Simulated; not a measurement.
# Timings for SiH5SBr: PBE, CCSD(T) and more

SiH5SBr has 8 atoms, and is taken here as neutral and with spin multiplicity 1. A run at the CCSD(T)/def2-TZVPP level (202 basis functions) needed 60 s, on 4 threads of an Arm Neoverse V1. Every run below took under five minutes.

Neighbour distances: Si–S 2.15 Å, Br–H 1.44 Å, S–H 1.34 Å, Si–H 1.48 Å. No bond of normal length joins SiH4S and HBr, which come within 2.33 Å. The geometry need not be a minimum. Single points, run with an electronic-structure code. Each run used 4 threads of an Arm Neoverse V1.

| Method | Basis | Energy (hartree) | Correlation energy (hartree) | HOMO–LUMO gap (eV) | Wall time | Notes |
| --- | --- | --- | --- | --- | --- | --- |
| BLYP-D4 | def2-TZVPP (202 functions) | −3264.91251 | – | – | 1.4 s |  |
| PBE-D4 | def2-TZVPP (202 functions) | −3264.17692 | – | – | 1.4 s |  |
| B97M-V | def2-TZVPP (202 functions) | −3264.25220 | – | – | 6.0 s |  |
| r²SCAN-D4 | def2-TZVPP (202 functions) | −3264.82006 | – | – | 3.3 s |  |
| HF | STO-3G (41 functions) | −3226.34268 | – | – | 0.15 s |  |
| B3LYP-D4 | def2-TZVPP (202 functions) | −3264.97588 | – | – | 1.9 s |  |
| PBE0-D4 | def2-TZVPP (202 functions) | −3264.33181 | – | 7.74 | 2.4 s |  |
| ωB97M-V | def2-TZVPP (202 functions) | −3264.68483 | – | – | 7.0 s |  |
| PBE-QIDH | def2-TZVPP (202 functions) | −3263.84878 | – | – | 3.7 s | 19 frozen orbitals |
| MP2 | def2-QZVPP (379 functions) | −3262.86037 | −0.95185 | – | 13 s | 19 frozen orbitals |
| RPA@PBE | def2-TZVPP (202 functions) | −3262.82318 | −1.03141 | – | 3.2 s | 19 frozen orbitals |
| CCSD(T) | def2-TZVPP (202 functions) | −3262.51825 | −0.67982 | – | 60 s | 19 frozen orbitals |

With matching settings and hardware, PBE-QIDH/def2-TZVPP took about 2.7 times as long as PBE-D4/def2-TZVPP, RPA@PBE/def2-TZVPP about 2.3 times and CCSD(T)/def2-TZVPP about 44 times. No ratio to PBE-D4/def2-TZVPP is drawn for MP2/def2-QZVPP, since the runs differ in settings.

The CCSD(T)/def2-TZVPP run was launched with `dft run in.yaml --threads 4 --pin off --events-out ev --progress --plain --max-ram 9574MiB`.

Times are wall-clock times, each measured once on a shared host, where other jobs can slow it. The times of the program are those of a development build of December 2026. Unless noted, its times include a search for a lower state from other starts. Results belong to these settings; their convergence is not shown here.
